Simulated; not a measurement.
Timings for C6H4: PBE, MP2 and more

C6H4 has 10 atoms, and is taken here as neutral and with spin multiplicity 1. A run at the MP2/def2-TZVP level (210 basis functions) took 3.9 s, on 4 threads of an Arm Neoverse V2, building on an earlier run. Every run below took under ten seconds.

Neighbour distances: C–C 1.35 to 1.48 Å, C–H 1.09 Å. Single points, run with an electronic-structure code. Settings: def2-TZVP (210 functions); no search from other starts; started from an earlier run. Hardware for each run: 4 threads of an Arm Neoverse V2.

Method      Energy (hartree)  Correlation energy (hartree)  HOMO–LUMO gap (eV)  Wall time  Notes
PBE-D4      −230.65887        –                             1.36                1.8 s      also forces
r²SCAN-D4   −230.80689        –                             1.50                2.8 s
PBE0-D4     −230.65000        –                             2.71                2.8 s
r²SCAN0-D4  −230.75728        –                             2.81                3.3 s
ωB97M-V     −230.81766        –                             6.22                6.0 s
B2PLYP      −230.74278        –                             –                   3.4 s      6 frozen orbitals
MP2         −230.38238        −1.03174                      –                   3.9 s      6 frozen orbitals

No ratio to PBE-D4 is drawn for the higher levels, since the runs differ in settings.

The MP2 run was launched with:
    dft run in.yaml --threads 4 --pin off --events-out ev --progress --plain --max-ram 4787MiB

Each time is the wall time of a single run on a shared host, where other jobs can slow it. The times of the program are those of a development build of December 2026. The results hold for the settings shown, and need not be converged.
